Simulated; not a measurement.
# The cost of calculations on C4H6CrS4

C4H6CrS4 (SMILES CC1=C(C)[S][Cr+]2([S][S]2)[S]1) has 15 atoms, and is taken here with a charge of +1 and with spin multiplicity 4, which need not be its ground state. A run at the B2PLYP/def2-TZVP level (353 basis functions) took 4.5 min, on 8 threads of an Intel Xeon Platinum 8375C (Ice Lake). Every run below took under five minutes.

Neighbour distances include: Cr–S 2.33 to 2.42 Å, S–S 2.03 Å, C–S 1.66 Å, C–C 1.48 to 1.49 Å. Single points, computed with an electronic-structure code. Settings: def2-TZVP (353 functions); unrestricted.

| Method | Energy (hartree) | Wall time | Hardware | Notes |
| --- | --- | --- | --- | --- |
| PBE0-D4 | −2792.29185 | 2.8 min | 8 threads, Arm Neoverse V2 |  |
| B2PLYP | −2792.36412 | 4.5 min | 8 threads, Intel Xeon Platinum 8375C (Ice Lake) | 29 frozen orbitals |

No cost ratio is given, since the runs differ in hardware. ⟨S²⟩ of the unrestricted determinant reaches 4.86, against 3.75 for a pure spin state.

The B2PLYP run was launched with `dft run input.yaml --threads 8 --pin off --max-ram 27840MiB --events-out events.jsonl --progress --plain --runs-dir runs`.

Each time is the wall time of a single run on a host shared with other jobs, which makes it rough. The times of the program are those of a development build of December 2026. Unless noted, its times include a search for a lower state from other starts. Results belong to these settings; their convergence is not shown here.
